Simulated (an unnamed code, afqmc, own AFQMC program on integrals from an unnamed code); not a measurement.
CO at 16 levels of theory: results, times and hardware

CO has 2 atoms, and is taken here as neutral and with spin multiplicity 5, which need not be its ground state.

Neighbour distances: C–O 1.20 Å. Single points, run with the unnamed code.

Method    Basis                       Energy (hartree)  Correlation energy (hartree)  Wall time  Hardware                                            Notes
BLYP      cc-pVDZ (28 functions)      −112.86009        –                             0.39 s     1 thread, AMD EPYC 7R13 (Zen 3)                     unrestricted
PBE       cc-pVDZ (28 functions)      −112.75990        –                             0.40 s     1 thread, AMD EPYC 7R13 (Zen 3)                     unrestricted
r²SCAN    cc-pVDZ (28 functions)      −112.84974        –                             0.82 s     1 thread, AMD EPYC 7R13 (Zen 3)                     unrestricted
HF        cc-pVDZ (28 functions)      −112.41960        –                             0.12 s     1 thread, AMD EPYC 7R13 (Zen 3)                     unrestricted
B3LYP     cc-pVDZ (28 functions)      −112.88741        –                             0.33 s     1 thread, AMD EPYC 7R13 (Zen 3)                     unrestricted
PBE0      cc-pVDZ (28 functions)      −112.77520        –                             0.33 s     1 thread, AMD EPYC 7R13 (Zen 3)                     unrestricted
ωB97M-V   cc-pVDZ (28 functions)      −112.85319        –                             0.94 s     1 thread, AMD EPYC 7R13 (Zen 3)                     unrestricted
B2PLYP    cc-pVDZ (28 functions)      −112.79174        –                             0.42 s     1 thread, AMD EPYC 7R13 (Zen 3)                     2 frozen orbitals; unrestricted
MP2       def2-SVPD (43 functions)    −112.51347        −0.18493                      0.39 s     1 thread, AMD EPYC 7B13 (Zen 3)                     2 frozen orbitals; unrestricted; also forces
RPA@PBE   cc-pVDZ (28 functions)      −112.72670        −0.32076                      0.46 s     1 thread, AMD EPYC 7R13 (Zen 3)                     2 frozen orbitals; unrestricted
CCSD(T)   cc-pVDZ (28 functions)      −112.62090        −0.20130                      0.54 s     1 thread, AMD EPYC 7R13 (Zen 3)                     2 frozen orbitals; unrestricted
CCSD(T)   def2-QZVPP (114 functions)  −112.75044        −0.28619                      2.9 s      1 × NVIDIA H100 + 1 thread, AMD EPYC 7R13 (Zen 3)   2 frozen orbitals; unrestricted
CCSDT     cc-pVDZ (28 functions)      −112.62131        −0.20171                      2.8 s      1 thread, Arm Neoverse V1                           2 frozen orbitals; unrestricted
CCSDT(Q)  cc-pVDZ (28 functions)      −112.62154        −0.20194                      4.2 s      1 thread, AMD EPYC 7R13 (Zen 3)                     2 frozen orbitals; unrestricted
CCSDTQ    cc-pVDZ (28 functions)      −112.62154        −0.20194                      18 s       1 × NVIDIA H100 + 2 threads, AMD EPYC 7R13 (Zen 3)  2 frozen orbitals; unrestricted
full CI   6-31G (18 functions)        −112.47946        –                             5.5 s      1 × NVIDIA H100 + 1 thread, AMD EPYC 7R13 (Zen 3)   2 frozen orbitals; restricted open-shell

No ratio to PBE/cc-pVDZ is drawn for the higher levels, because of different hardware or settings or searches for a lower state. CCSDTQ/cc-pVDZ lies 0.64 millihartree below CCSD(T)/cc-pVDZ.

The geometry is the same as above. Single point, computed with afqmc (an in-house AFQMC program). Settings: cc-pVQZ (110 functions); unrestricted; 10 correlated electrons; integrals made beforehand; AFQMC/HF (phaseless, with the HF trial state; statistical error 0.90 millihartree). Result: energy −112.74711 hartree.

The AFQMC/HF/cc-pVQZ run was launched with:
    afqmc ham --method phaseless --trial hf --walkers 200 --populations 10 --least-time 40 --time-step 0.005 --steps-per-block 20 --equilibration-blocks 112 --max-blocks 4000 --target-error 0.0009500000000000001 --factor-cut 1e-05 --start spin_pure --seed 4268 --taylor-order 6

Each time is the wall time of a single run on a shared host, where other jobs can slow it. Other jobs may have used the GPU too. The unnamed code was a development build of December 2026, and later builds may differ in speed. Unless noted, its times include a search for a lower state from other starts. Results belong to these settings; their convergence is not shown here.
